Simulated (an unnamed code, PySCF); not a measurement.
# HfCl3F at 12 levels of theory: results, times and hardware

HfCl3F (SMILES [F][Hf]([Cl])([Cl])[Cl]) has 5 atoms, and is taken here as neutral and with spin multiplicity 1. A run at the CCSD(T)/def2-TZVPP level (213 basis functions) took 69 s in the unnamed code, on 4 threads of an Intel Xeon Platinum 8488C (Sapphire Rapids).

Neighbour distances: Hf–Cl 2.32 Å, Hf–F 1.88 Å. Single points, run with the unnamed code. Settings: core potential. Hardware for each run: 4 threads of an Intel Xeon Platinum 8488C (Sapphire Rapids).

| Method | Basis | Energy (hartree) | Correlation energy (hartree) | HOMO–LUMO gap (eV) | Dipole (D) | Wall time | Notes |
| --- | --- | --- | --- | --- | --- | --- | --- |
| LDA | def2-TZVPP (213 functions) | −1523.69351 | – | 5.51 | – | 0.85 s |  |
| BLYP-D4 | def2-TZVPP (213 functions) | −1528.87179 | – | 5.57 | – | 1.4 s |  |
| B97M-V | def2-TZVPP (213 functions) | −1528.51397 | – | 6.32 | – | 4.6 s |  |
| r²SCAN-D4 | def2-TZVPP (213 functions) | −1528.79366 | – | 6.17 | 0.03 | 3.0 s | also forces |
| HSE06-D4 | def2-TZVPP (213 functions) | −1528.30831 | – | 7.05 | – | 2.3 s |  |
| PBE0-D4 | def2-TZVPP (213 functions) | −1528.33650 | – | 7.83 | – | 2.1 s |  |
| r²SCANh-D4 | def2-TZVPP (213 functions) | −1528.76486 | – | 6.98 | – | 3.5 s |  |
| PBE-QIDH | def2-TZVPP (213 functions) | −1527.99304 | – | – | – | 3.5 s | 16 frozen orbitals |
| MP2 | def2-QZVPP (348 functions) | −1527.15871 | −1.25743 | – | – | 7.5 s | 16 frozen orbitals |
| RPA@PBE | def2-TZVPP (213 functions) | −1527.52173 | −1.74389 | – | – | 3.3 s | 16 frozen orbitals |
| CCSD(T) | def2-TZVPP (213 functions) | −1527.06771 | −1.20990 | – | – | 69 s | 16 frozen orbitals |

On like hardware and at like settings, PBE-QIDH/def2-TZVPP took about 2.6 times as long as BLYP-D4/def2-TZVPP, RPA@PBE/def2-TZVPP about 2.4 times and CCSD(T)/def2-TZVPP about 51 times. No ratio to BLYP-D4/def2-TZVPP is drawn for r²SCAN-D4/def2-TZVPP or MP2/def2-QZVPP, since the runs differ in settings.

Neighbour distances: Hf–Cl 2.32 Å, Hf–F 1.88 Å. Single points, run with PySCF 2.14.0. Settings: density fitting; core potential. Each one ran with 2 threads of an Intel Xeon 6975P-C (Granite Rapids).

| Method | Basis | Energy (hartree) | Correlation energy (hartree) | HOMO–LUMO gap (eV) | Dipole (D) | Notes |
| --- | --- | --- | --- | --- | --- | --- |
| PBE-D4 | def2-TZVPP (213 functions) | −1528.26307 | – | 5.61 | 0.05 |  |
| r²SCAN-D4 | def2-TZVPP (213 functions) | −1528.79391 | – | 6.17 | 0.02 |  |
| PBE0-D4 | def2-TZVPP (213 functions) | −1528.33652 | – | 7.82 | 0.08 |  |
| PBE-QIDH | def2-TZVPP (213 functions) | −1527.99297 | – | – | – | 16 frozen orbitals |
| MP2 | def2-QZVPP (348 functions) | −1527.15822 | −1.25707 | – | – | 16 frozen orbitals |
| CCSD(T) | def2-TZVPP (213 functions) | −1527.06856 | −1.21086 | – | – | 16 frozen orbitals |

The CCSD(T)/def2-TZVPP (unnamed code) run was launched with `dft run in.yaml --threads 4 --pin off --events-out ev --progress --plain --max-ram 10444MiB`.

Times are wall-clock times, each measured once on a host shared with other jobs, which makes it rough. The unnamed code was a development build of December 2026, and later builds may differ in speed. Unless noted, its times include a search for a lower state from other starts. Results belong to these settings; their convergence is not shown here.
